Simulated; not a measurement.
# What PBE and PBE0 cost for C7H19NSi

C7H19NSi has 28 atoms, and is taken here with a charge of −1 and with spin multiplicity 2. A run at the PBE0-D4/def2-TZVP level (399 basis functions) finished in 13 s, on one NVIDIA H100 GPU and 2 threads of an AMD EPYC 7R13 (Zen 3). Every run below took under a minute.

Neighbour distances include: Si–N 1.75 Å, Si–C 1.88 to 1.89 Å, C–N 1.47 Å, C–C 1.53 to 1.54 Å. Single points, computed with an electronic-structure code. Settings: def2-TZVP (399 functions); unrestricted; no search from other starts. Each one ran with one NVIDIA H100 GPU and 2 threads of an AMD EPYC 7R13 (Zen 3).
- PBE-D4 (started from an earlier run): 6.5 s; energy −621.97597 hartree
- PBE0-D4: 13 s; energy −622.05276 hartree
- ωB97X-V (started from an earlier run): 28 s; energy −622.40940 hartree

No ratio to PBE-D4 is drawn for PBE0-D4 or ωB97X-V, because of different settings or a start from an earlier run. The highest filled level lies above zero in at least one run, where the extra charge is then held only by the finite basis.

The PBE0-D4 run was launched with `dft run in.yaml --threads 2 --pin off --events-out ev --progress --plain --max-ram 22528MiB --backend cuda --devices 0, --max-vram 18GiB`.

Times are wall-clock times, each measured once on a shared host, where other jobs can slow it. Other jobs may have used the GPU too. The program was a development build of December 2026, and later builds may differ in speed. Results belong to these settings; their convergence is not shown here.
